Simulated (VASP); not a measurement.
# How long does r²SCAN take for W4C?

The system is a slab of composition W4C. A run at the r²SCAN level (5 atoms, 10×10×1 k mesh) finished in 39 min in VASP, with 1 MPI rank on an AMD EPYC (Zen 5).

Cell: 5 atoms, edges of 2.855, 4.037 and 19.457 Å, angles of 90°. Single point with forces, stress and fields on a grid, run with VASP 6.6.1. Settings: plane waves to 520 eV with PAW (C, W_sv); a 9×7×1 k mesh; no spin polarisation. PBE took 5.2 min with 1 MPI rank on an AMD EPYC 9R45 (Zen 5). Result: no gap, largest force 3.775 eV/Å.

The forces show that the atoms are well away from equilibrium.

Another structure of this composition: 5 atoms, edges of 2.841, 2.841 and 25.026 Å, angles of 90°. Single point with forces and stress, computed with VASP 6.6.1. Settings: plane waves to 580 eV with PAW (C, W_sv); a 10×10×1 k mesh; no spin polarisation. r²SCAN took 39 min with 1 MPI rank on an AMD EPYC (Zen 5). Result: no gap, largest force 2.225 eV/Å.

The forces show that the atoms are well away from equilibrium. The time of r²SCAN includes a first step with PBE, which took 11 min.

Each step of the r²SCAN run was launched with `mpirun -np 1 vasp_std > vasp.out`.

Each time is the wall time of a single run on a shared host, where other jobs can slow it. Results belong to these settings; their convergence is not shown here.
